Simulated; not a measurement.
# What HF and r²SCAN cost for CH5BSe

CH5BSe (SMILES [BH3-][Se+]=C) has 8 atoms, and is taken here as neutral and with spin multiplicity 1. A run at the r²SCAN-D4/def2-SVP level (85 basis functions) took 1.3 s, on 2 threads of an Intel Xeon 6975P-C (Granite Rapids). Every run below took under ten seconds.

Neighbour distances: C–Se 1.75 Å, B–Se 2.05 Å, C–H 1.08 Å, B–H 1.18 to 1.19 Å. Single points, computed with an electronic-structure code. Each run used 2 threads of an Intel Xeon 6975P-C (Granite Rapids).

| Method | Basis | Energy (hartree) | Wall time | Notes |
| --- | --- | --- | --- | --- |
| r²SCAN-D4 | def2-SVP (85 functions) | −2467.05793 | 1.3 s | no search from other starts |
| HF | STO-3G (33 functions) | −2438.15265 | 0.20 s |  |

No ratio is drawn from the two times, since the runs differ in settings.

The r²SCAN-D4/def2-SVP run was launched with `dft run input.yaml --threads 2 --pin off --max-ram 4350MiB --events-out events.jsonl --progress --plain --runs-dir runs`.

Times are wall-clock times, each measured once on a host shared with other jobs, which makes it rough. The times of the program are those of a development build of December 2026. Unless noted, its times include a search for a lower state from other starts. The results hold for the settings shown, and need not be converged.
